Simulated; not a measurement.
# Timings for C4H5BrF2O: HF and r²SCAN

C4H5BrF2O (SMILES O=CC(CBr)C(F)F) has 13 atoms, and is taken here as neutral and with spin multiplicity 1. A run at the r²SCAN-D4/def2-SVP level (155 basis functions) finished in 2.2 s, on 4 threads of an Arm Neoverse V1. Every run below took under ten seconds.

Neighbour distances include: C–Br 1.95 Å, C–F 1.35 Å, C–O 1.19 Å, C–C 1.52 to 1.53 Å. Single points, run with an electronic-structure code. Each one ran with 4 threads of an Arm Neoverse V1.
- r²SCAN-D4 (def2-SVP, 155 functions; no search from other starts): 2.2 s; energy −3003.63372 hartree
- HF (STO-3G, 58 functions): 0.28 s; energy −2967.09523 hartree

No ratio is drawn from the two times, since the runs differ in settings.

The r²SCAN-D4/def2-SVP run was launched with `dft run input.yaml --threads 4 --pin off --max-ram 7830MiB --events-out events.jsonl --progress --plain --runs-dir runs`.

Times are wall-clock times, each measured once on a host shared with other jobs, which makes it rough. The program was a development build of December 2026, and later builds may differ in speed. Unless noted, its times include a search for a lower state from other starts. The results hold for the settings shown, and need not be converged.
